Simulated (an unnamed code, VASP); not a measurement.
# How long does HSE06 take for Ba8BeHf7O24?

The system is a supercell of composition Ba8BeHf7O24. A run at the HSE06 level (40 atoms, 1×1×1 shifted k mesh) finished in 31 s in the unnamed code, on one NVIDIA GB200 GPU and 8 threads of an Arm Neoverse V2.

Cell: 40 atoms, edges of 8.315 Å, angles of 90°, 14.37 Å³ per atom. Single point with forces, populations and analysis of states, run with the unnamed code. Settings: plane waves to 420 eV with PAW; a 1×1×1 shifted k mesh; spin-polarised; symmetry off. HSE06 took 31 s on one NVIDIA GB200 GPU and 8 threads of an Arm Neoverse V2. Result: gap 0.86 eV, largest force 1.904 eV/Å, net moment 2.00 μB.

At one k point in this cell, the results of HSE06 may be off. The forces show that the atoms are well away from equilibrium.

The cell is the same as above. Single point with forces, stress and populations, run with VASP 6.6.1. Settings: plane waves to 520 eV with PAW (Ba_sv, Be, Hf_pv, O); a 1×1×1 shifted k mesh; spin-polarised; symmetry off. PBEsol result: pressure −0.9 GPa, largest force 0.258 eV/Å, net moment 1.87 μB.

The HSE06 run was launched with `dft run in.yaml --threads 8 --pin off --max-ram 118750MiB --runs-dir r --events-out ev --progress --plain --backend cuda --devices 0, --max-vram 170GiB`.

Times are wall-clock times, each measured once on a shared host, where other jobs can slow it. Other jobs may have used the GPU too. The times of the unnamed code are those of a development build of December 2026. With spin, its times can include a search for a lower state. Gaps lie between the cell's highest filled and lowest empty level on the k mesh. The 1×1×1 mesh is coarse, and a denser one would cost more. Results belong to these settings; their convergence is not shown here.
